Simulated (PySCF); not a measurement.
# Timings for C5H3F3: PBE, PBE0 and more

C5H3F3 (SMILES C#CC(F)=C(F)CF) has 11 atoms, and is taken here as neutral and with spin multiplicity 1. An NMR calculation at the PBE0/pcSseg-1 level (151 basis functions) took 9.9 s in PySCF, on 1 thread of an Arm Neoverse V2. Every run below took under a minute.

Neighbour distances: C–F 1.33 to 1.37 Å, C–C 1.21 to 1.48 Å, C–H 1.08 to 1.10 Å. NMR calculations, run with PySCF 2.14.0 (with in-house routines). Settings: pcSseg-1 (151 functions); density fitting. Hardware for each run: 1 thread of an Arm Neoverse V2.

| Method | Mean C shielding (ppm) | Mean H shielding (ppm) | HOMO–LUMO gap (eV) | Wall time |
| --- | --- | --- | --- | --- |
| BLYP | 63.4 | 26.60 | 3.84 | 16 s |
| PBE | 68.2 | 26.42 | 3.84 | 16 s |
| B97-2 | 74.6 | 26.67 | 5.60 | 10 s |
| BHandHLYP | 72.9 | 26.71 | 7.95 | 10 s |
| PBE0 | 72.9 | 26.54 | 5.89 | 9.9 s |

With matching settings and hardware, PBE0 took about 0.63 times as long as PBE. A ratio under one can come from fewer iterations or a quieter host.

Each time is the wall time of a single run on a host shared with other jobs, which makes it rough. The results hold for the settings shown, and need not be converged.
